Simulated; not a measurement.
What PBEsol and BHLYP cost for CH5FSeSi

CH5FSeSi has 9 atoms, and is taken here with a charge of +1 and with spin multiplicity 2. A run at the BHLYP/def2-SVPD level (148 basis functions) needed 17 s, on 4 threads of an Arm Neoverse V1.

Neighbour distances include: Si–Se 2.27 Å, Si–C 1.89 Å, C–F 1.39 Å, Se–H 1.47 Å. Single point with forces, run with an electronic-structure code. Settings: def2-SVPD (148 functions); unrestricted. PBEsol-D4 took 12 s on 4 threads of an Arm Neoverse V1. Result: energy −2827.90779 hartree.

Another geometry was used too. Neighbour distances include: Si–Se 2.49 Å, Si–C 2.09 Å, C–F 1.46 Å, Se–H 1.68 Å. The geometry need not be a minimum. Single point with forces, computed with an electronic-structure code. Settings: def2-SVPD (148 functions); unrestricted. BHLYP took 17 s on 4 threads of an Arm Neoverse V1. Result: energy −2830.97649 hartree.

The BHLYP run was launched with:
    dft run in.yaml --threads 4 --pin off --events-out ev --progress --plain --max-ram 10444MiB

Each time is the wall time of a single run on a host shared with other jobs, which makes it rough. The times of the program are those of a development build of December 2026. Unless noted, its times include a search for a lower state from other starts. Results belong to these settings; their convergence is not shown here.
